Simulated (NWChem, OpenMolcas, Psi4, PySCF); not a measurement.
How long does CCSD(T) take for SiNH4OCl?

SiNH4OCl (SMILES N[SiH](O)Cl) has 8 atoms, and is taken here as neutral and with spin multiplicity 1. A run at the CCSD(T)/6-31G* level (72 basis functions) took 19 s in Psi4, on 1 thread of an AMD EPYC 7R43 (Zen 3).

Neighbour distances include: Si–Cl 2.06 Å, Si–O 1.63 Å, Si–N 1.70 Å, Si–H 1.47 Å. Single points, computed with Psi4 1.11. Settings: 6-31G* (72 functions).

Method      Energy (hartree)  Correlation energy (hartree)  HOMO–LUMO gap (eV)  Dipole (D)  Wall time  Hardware                                             Notes
PBE         −881.65559        –                             6.76                2.94        14 s       1 thread, AMD EPYC 7R43 (Zen 3)
r²SCAN      −882.02699        –                             7.74                3.01        55 s       1 thread, Intel Xeon Platinum 8259CL (Cascade Lake)  also forces
HF          −880.16209        –                             16.36               3.05        2.9 s      1 thread, AMD EPYC 7R43 (Zen 3)
B3LYP       −882.18241        –                             8.65                2.94        21 s       1 thread, AMD EPYC 7R43 (Zen 3)                      also forces
PBE0        −881.73397        –                             9.27                2.98        19 s       1 thread, Intel Xeon Platinum 8259CL (Cascade Lake)
ωB97M-V     −882.06738        –                             13.44               2.97        1.8 min    1 thread, Intel Xeon 6975P-C (Granite Rapids)
DSD-PBEP86  −881.25063        –                             –                   –           9.3 s      1 thread, Intel Xeon 6975P-C (Granite Rapids)        12 frozen orbitals; density fitting for correlation
MP2         −880.70752        −0.54543                      –                   –           4.8 s      1 thread, AMD EPYC 7R43 (Zen 3)                      12 frozen orbitals
MP3         −880.73486        −0.57278                      –                   –           3.6 s      1 thread, Intel Xeon 6975P-C (Granite Rapids)        12 frozen orbitals
CCSD        −880.74269        −0.58060                      –                   –           14 s       1 thread, AMD EPYC 7R43 (Zen 3)                      12 frozen orbitals
CCSD(T)     −880.75430        −0.59222                      –                   –           19 s       1 thread, AMD EPYC 7R43 (Zen 3)                      12 frozen orbitals

On like hardware and at like settings, CCSD(T) took about 3.9 times as long as MP2. No ratio to MP2 is drawn for MP3 or CCSD, because of different hardware or possibly different loads on the hosts. MP2 gives 92 % of the correlation energy of CCSD(T).

The geometry is the same as above. Single points, run with PySCF 2.14.0.

Method   Basis                    Energy (hartree)  Correlation energy (hartree)  HOMO–LUMO gap (eV)  Dipole (D)  Hardware                         Notes
PBE      6-31G* (72 functions)    −881.65559        –                             6.76                2.94        1 thread, Arm Neoverse V2
r²SCAN   6-31G* (72 functions)    −882.02707        –                             7.74                3.01        1 thread, Arm Neoverse V2
B3LYP    6-31G* (72 functions)    −882.18241        –                             8.65                2.94        1 thread, Arm Neoverse V2
B2PLYP   6-31G* (72 functions)    −881.74395        –                             –                   –           1 thread, Arm Neoverse V2        12 frozen orbitals
MP2      def2-SVP (84 functions)  −880.45417        −0.58393                      –                   –           1 thread, Intel Xeon at 2.7 GHz  12 frozen orbitals; also forces
CCSD(T)  6-31G* (72 functions)    −880.75430        −0.59222                      –                   –           1 thread, Arm Neoverse V2        12 frozen orbitals

The geometry is the same as above. Single points, run with OpenMolcas 26.06. Settings: 6-31G* (72 functions). Each one ran with 1 thread of an Arm Neoverse V1.

Method   Energy (hartree)  Correlation energy (hartree)  HOMO–LUMO gap (eV)  Dipole (D)  Notes
PBE      −881.65559        –                             6.76                2.94        also forces
r²SCAN   −882.02707        –                             7.74                3.01        also forces
HF       −880.16209        –                             16.36               3.05        also forces
B3LYP    −882.18241        –                             8.65                2.94        also forces
B2PLYP   −881.74395        –                             –                   –           12 frozen orbitals
MP2      −880.70752        −0.54543                      –                   –           12 frozen orbitals
CCSD(T)  −880.75430        −0.59222                      –                   –           12 frozen orbitals

MP2 gives 92 % of the correlation energy of CCSD(T).

The geometry is the same as above. Single points, computed with NWChem 7.3.0. Settings: 6-31G* (72 functions). Hardware for each run: 1 thread of an Intel Xeon at 2.3 GHz.

Method   Energy (hartree)  Correlation energy (hartree)  HOMO–LUMO gap (eV)  Dipole (D)  Notes
PBE      −881.65559        –                             6.76                2.94        also forces
HF       −880.16209        –                             16.36               3.05        also forces
B3LYP    −882.18241        –                             8.65                2.94        also forces
MP2      −880.70752        −0.54543                      –                   –           12 frozen orbitals; also forces
CCSD(T)  −880.75430        −0.59222                      –                   –           12 frozen orbitals

With matching settings and hardware, B3LYP took about as long as PBE. No ratio to PBE is drawn for MP2 or CCSD(T), since the runs differ in settings. MP2 gives 92 % of the correlation energy of CCSD(T).

The CCSD(T)/6-31G* (Psi4) run was launched with:
    psi4 -n 1 clh4nosi.inp clh4nosi.out

Each time is the wall time of a single run on a shared host, where other jobs can slow it. The results hold for the settings shown, and need not be converged.
